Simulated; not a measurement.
# CH6BPSiZn at 11 levels of theory: results, times and hardware

CH6BPSiZn (SMILES PB1C[SiH]1[ZnH]) has 11 atoms, and is taken here as neutral and with spin multiplicity 1. A run at the CCSD(T)/def2-TZVPP level (294 basis functions) finished in 6.0 min, on 4 threads of an Arm Neoverse V1. Every run below took under ten minutes.

Neighbour distances include: Zn–Si 2.34 Å, B–P 1.85 Å, Si–C 1.95 Å, B–Si 1.96 Å. Single points, run with an electronic-structure code. Each one ran with 4 threads of an Arm Neoverse V1.

| Method | Basis | Energy (hartree) | Correlation energy (hartree) | HOMO–LUMO gap (eV) | Dipole (D) | Wall time | Notes |
| --- | --- | --- | --- | --- | --- | --- | --- |
| BLYP-D4 | def2-TZVPP (294 functions) | −2476.84979 | – | 2.73 | – | 3.7 s |  |
| revPBE-D4 | def2-TZVPP (294 functions) | −2476.55911 | – | 2.73 | – | 3.2 s |  |
| B97M-V | def2-TZVPP (294 functions) | −2476.29404 | – | 3.16 | – | 15 s |  |
| r²SCAN-D4 | def2-TZVPP (294 functions) | −2476.68366 | – | 3.09 | 0.84 | 8.0 s | also forces |
| HSE06-D4 | def2-TZVPP (294 functions) | −2476.19140 | – | 3.76 | – | 6.5 s |  |
| PBE0-D4 | def2-TZVPP (294 functions) | −2476.21164 | – | 4.52 | – | 6.5 s |  |
| r²SCANh-D4 | def2-TZVPP (294 functions) | −2476.66130 | – | 3.75 | – | 9.5 s |  |
| B2PLYP | def2-TZVPP (294 functions) | −2476.19000 | – | – | – | 10 s | 21 frozen orbitals |
| MP2 | def2-QZVPP (534 functions) | −2474.67448 | −1.12694 | – | – | 41 s | 21 frozen orbitals |
| RPA@PBE | def2-TZVPP (294 functions) | −2475.01886 | −1.62355 | – | – | 8.5 s | 21 frozen orbitals |
| CCSD(T) | def2-TZVPP (294 functions) | −2474.59032 | −1.10486 | – | – | 6.0 min | 21 frozen orbitals |

With matching settings and hardware, B2PLYP/def2-TZVPP took about 2.7 times as long as BLYP-D4/def2-TZVPP, RPA@PBE/def2-TZVPP about 2.3 times and CCSD(T)/def2-TZVPP about 97 times. No ratio to BLYP-D4/def2-TZVPP is drawn for r²SCAN-D4/def2-TZVPP or MP2/def2-QZVPP, since the runs differ in settings.

The CCSD(T)/def2-TZVPP run was launched with `dft run in.yaml --threads 4 --pin off --events-out ev --progress --plain --max-ram 10444MiB`.

Times are wall-clock times, each measured once on a shared host, where other jobs can slow it. The times of the program are those of a development build of December 2026. Unless noted, its times include a search for a lower state from other starts. The results hold for the settings shown, and need not be converged.
